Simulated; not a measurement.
# What PBE and PBE0 cost for Ga12P12H32

Ga12P12H32 has 56 atoms, and is taken here as neutral and with spin multiplicity 3, which need not be its ground state. A run at the PBE0-D4/def2-TZVP level (1212 basis functions) needed 53 s, on one NVIDIA H100 GPU and 11 threads of an AMD EPYC 7R13 (Zen 3). Every run below took under a minute.

Neighbour distances: Ga–P 2.33 to 2.45 Å, Ga–H 1.57 to 1.59 Å, P–H 1.43 Å. Single points, computed with an electronic-structure code. Settings: def2-TZVP (1212 functions); unrestricted; no search from other starts; density fitting. Each one ran with one NVIDIA H100 GPU and 11 threads of an AMD EPYC 7R13 (Zen 3).

| Method | Energy (hartree) | Wall time | Notes |
| --- | --- | --- | --- |
| PBE-D4 | −27209.00580 | 17 s | started from an earlier run |
| PBE0-D4 | −27209.84362 | 53 s |  |

No ratio is drawn from the two times, since the runs differ in settings.

The PBE0-D4 run was launched with `dft run in.yaml --threads 11 --pin off --events-out ev --progress --plain --max-ram 110592MiB --backend cuda --devices 0, --max-vram 75GiB`.

Times are wall-clock times, each measured once on a shared host, where other jobs can slow it. The times of the program are those of a development build of December 2026. The results hold for the settings shown, and need not be converged.
